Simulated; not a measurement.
# What PBE and PBE0 cost for CuAsH4O

CuAsH4O has 7 atoms, and is taken here with a charge of +1 and with spin multiplicity 2. A run at the PBE0-D4/def2-TZVP level (148 basis functions) finished in 5.5 s, on 4 threads of an Arm Neoverse V2, building on an earlier run. Every run below took under ten seconds.

Neighbour distances: Cu–As 2.24 Å, Cu–O 1.79 Å, As–H 1.52 Å, O–H 0.97 Å. Single points, computed with an electronic-structure code. Settings: def2-TZVP (148 functions); unrestricted; no search from other starts; started from an earlier run. Each one ran with 4 threads of an Arm Neoverse V2.
- PBE-D4: 2.7 s; energy −3953.11679 hartree
- r²SCAN-D4: 7.0 s; energy −3953.71816 hartree
- PBE0-D4: 5.5 s; energy −3953.17125 hartree

No ratio to PBE-D4 is drawn for r²SCAN-D4 or PBE0-D4, because of a start from an earlier run.

The PBE0-D4 run was launched with `dft run in.yaml --threads 4 --pin off --events-out ev --progress --plain --max-ram 3916MiB`.

Each time is the wall time of a single run on a host shared with other jobs, which makes it rough. The times of the program are those of a development build of December 2026. The results hold for the settings shown, and need not be converged.
